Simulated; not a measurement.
# How long does r²SCAN take for CH8AlSi2?

CH8AlSi2 (SMILES C[SiH+][AlH][SiH3]) has 12 atoms, and is taken here with a charge of +1 and with spin multiplicity 1. A run at the r²SCAN-D4/def2-SVP level (108 basis functions) needed 2.1 s, on 2 threads of an Intel Xeon Platinum 8259CL (Cascade Lake).

Neighbour distances include: Al–Si 2.43 to 2.56 Å, Si–C 1.90 Å, Si–H 1.48 Å, Al–H 1.57 Å. Single points, computed with an electronic-structure code. Each one ran with 2 threads of an Intel Xeon Platinum 8259CL (Cascade Lake).

| Method | Basis | Energy (hartree) | HOMO–LUMO gap (eV) | Wall time | Notes |
| --- | --- | --- | --- | --- | --- |
| r²SCAN-D4 | def2-SVP (108 functions) | −863.60666 | 2.05 | 2.1 s | no search from other starts |
| HF | STO-3G (40 functions) | −852.11318 | – | 0.30 s |  |

No ratio is drawn from the two times, since the runs differ in settings.

The r²SCAN-D4/def2-SVP run was launched with `dft run input.yaml --threads 2 --pin off --max-ram 4350MiB --events-out events.jsonl --progress --plain --runs-dir runs`.

Each time is the wall time of a single run on a host shared with other jobs, which makes it rough. The times of the program are those of a development build of December 2026. Unless noted, its times include a search for a lower state from other starts. The results hold for the settings shown, and need not be converged.
